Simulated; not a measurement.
# Timings for HfAlH3O3I4: PBE, CCSD(T) and more

HfAlH3O3I4 has 12 atoms, and is taken here as neutral and with spin multiplicity 1. A run at the CCSD(T)/def2-TZVPP level finished in 82 s, on one NVIDIA H100 GPU and 4 threads of an AMD EPYC 7R13 (Zen 3).

Neighbour distances include: Hf–I 2.71 to 3.19 Å, Hf–Al 3.23 Å, Hf–O 1.93 Å, Al–I 2.89 Å. The geometry comes from a search for a transition state. Single points, computed with an electronic-structure code. Settings: def2-TZVPP; core potential. Each run used one NVIDIA H100 GPU and 4 threads of an AMD EPYC 7R13 (Zen 3).

| Method | Energy (hartree) | Dipole (D) | Wall time | Notes |
| --- | --- | --- | --- | --- |
| LDA | −1704.93566 | 1.91 | 5.0 s | also forces |
| PBE-D4 | −1708.96346 | 1.78 | 4.5 s | also forces |
| B97M-V | −1709.16396 | 1.64 | 8.1 s | also forces |
| r²SCAN-D4 | −1709.71845 | 1.86 | 5.8 s | also forces |
| B3LYP-D4 | −1709.78973 | 1.79 | 7.0 s | also forces |
| PBE0-D4 | −1709.05027 | 1.79 | 6.3 s | also forces |
| ωB97M-V | −1709.12799 | 1.88 | 9.9 s | also forces |
| B2PLYP | −1708.32795 | – | 8.4 s |  |
| MP2 | −1706.10283 | – | 4.4 s |  |
| CCSD(T) | −1706.05734 | – | 82 s |  |

No ratio to PBE-D4 is drawn for the higher levels, because of different settings or a GPU on a shared host.

Each time is the wall time of a single run on a host shared with other jobs, which makes it rough. Other jobs may have used the GPU too. The program was a development build of December 2026, and later builds may differ in speed. Unless noted, its times include a search for a lower state from other starts. Results belong to these settings; their convergence is not shown here.
